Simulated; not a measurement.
The cost of calculations on Ga4P4

Ga4P4 has 8 atoms, and is taken here as neutral and with spin multiplicity 1. A run at the RPA@PBE/def2-SVP level (200 basis functions) needed 13 s, on 4 threads of an Arm Neoverse V2, building on an earlier run. Every run below took under a minute.

Neighbour distances: Ga–Ga 2.99 Å, Ga–P 2.52 Å, P–P 2.29 Å. Single points, run with an electronic-structure code. Settings: no search from other starts. Hardware for each run: 4 threads of an Arm Neoverse V2.

Method     Basis                      Energy (hartree)  Correlation energy (hartree)  HOMO–LUMO gap (eV)  Wall time  Notes
PBE-D4     def2-SVP (200 functions)   −9061.83232       –                             1.73                4.8 s      started from an earlier run
r²SCAN-D4  def2-TZVP (340 functions)  −9064.87518       –                             1.83                29 s       started from an earlier run
HF         6-31G (160 functions)      −9054.48444       –                             7.28                4.5 s
B3LYP-D4   6-31G (160 functions)      −9063.69540       –                             2.88                7.5 s
PBE0-D4    def2-SVP (200 functions)   −9062.06988       –                             3.01                11 s       started from an earlier run
B2PLYP     def2-TZVP (340 functions)  −9063.06024       –                             –                   47 s       56 frozen orbitals; started from an earlier run
MP2        def2-SVP (200 functions)   −9055.86762       −1.28835                      –                   11 s       56 frozen orbitals; started from an earlier run
RPA@PBE    def2-SVP (200 functions)   −9056.35040       −1.89489                      –                   13 s       56 frozen orbitals; started from an earlier run

With matching settings and hardware, B3LYP-D4/6-31G took about 1.7 times as long as HF/6-31G. No ratio to HF/6-31G is drawn for the other higher levels, since the runs differ in settings.

The RPA@PBE/def2-SVP run was launched with:
    dft run in.yaml --threads 4 --pin off --events-out ev --progress --plain --max-ram 4787MiB

Each time is the wall time of a single run on a shared host, where other jobs can slow it. The times of the program are those of a development build of December 2026. Results belong to these settings; their convergence is not shown here.
